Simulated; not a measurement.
CH4BrNaSi2: results and run times by method

CH4BrNaSi2 has 9 atoms, and is taken here as neutral and with spin multiplicity 1. A run at the r²SCAN-D4/def2-SVP level (117 basis functions) finished in 2.2 s, on 2 threads of an Arm Neoverse V2. Every run below took under ten seconds.

Neighbour distances include: Si–Br 2.37 Å, Na–Br 2.98 Å, Si–Si 2.31 Å, Na–Si 2.83 Å. Single points, computed with an electronic-structure code. Each run used 2 threads of an Arm Neoverse V2.

Method     Basis                     Energy (hartree)  Wall time  Notes
r²SCAN-D4  def2-SVP (117 functions)  −3355.26777       2.2 s      no search from other starts
HF         STO-3G (54 functions)     −3315.42957       0.24 s

No ratio is drawn from the two times, since the runs differ in settings.

The r²SCAN-D4/def2-SVP run was launched with:
    dft run input.yaml --threads 2 --pin off --max-ram 4350MiB --events-out events.jsonl --progress --plain --runs-dir runs

Times are wall-clock times, each measured once on a shared host, where other jobs can slow it. The times of the program are those of a development build of December 2026. Unless noted, its times include a search for a lower state from other starts. The results hold for the settings shown, and need not be converged.
